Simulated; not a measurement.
Timings for SiO2: PBE, CCSD(T) and more

SiO2 has 3 atoms, and is taken here with a charge of −1 and with spin multiplicity 2. A run at the CCSD(T)/def2-TZVPP level (104 basis functions) needed 11 s, on 1 thread of an Arm Neoverse V2. Every run below took under a minute.

Neighbour distances: Si–O 1.57 Å. Single points, run with an electronic-structure code. Settings: def2-TZVPP (104 functions); unrestricted. Each run used 1 thread of an Arm Neoverse V2.

Method   Energy (hartree)  Correlation energy (hartree)  Wall time  Notes
BLYP     −440.09372        –                             1.9 s
PBE      −439.80201        –                             1.9 s
r²SCAN   −440.00130        –                             4.8 s
HF       −438.78090        –                             1.3 s
B3LYP    −440.11538        –                             2.2 s
PBE0-D4  −439.81064        –                             2.4 s
ωB97M-V  −440.03842        –                             8.4 s
B2PLYP   −439.88895        –                             4.2 s      7 frozen orbitals
MP2      −439.37023        −0.58933                      1.6 s      7 frozen orbitals
RPA@PBE  −439.62606        −0.89447                      2.8 s      7 frozen orbitals
CCSD(T)  −439.39183        −0.61092                      11 s       7 frozen orbitals

No ratio to PBE is drawn for the higher levels, because of different settings or searches for a lower state. MP2 gives 96 % of the correlation energy of CCSD(T).

The CCSD(T) run was launched with:
    dft run in.yaml --threads 1 --pin off --max-ram 3480MiB --events-out events.jsonl --progress --plain --runs-dir runs

Times are wall-clock times, each measured once on a host shared with other jobs, which makes it rough. The program was a development build of December 2026, and later builds may differ in speed. Unless noted, its times include a search for a lower state from other starts. The results hold for the settings shown, and need not be converged.
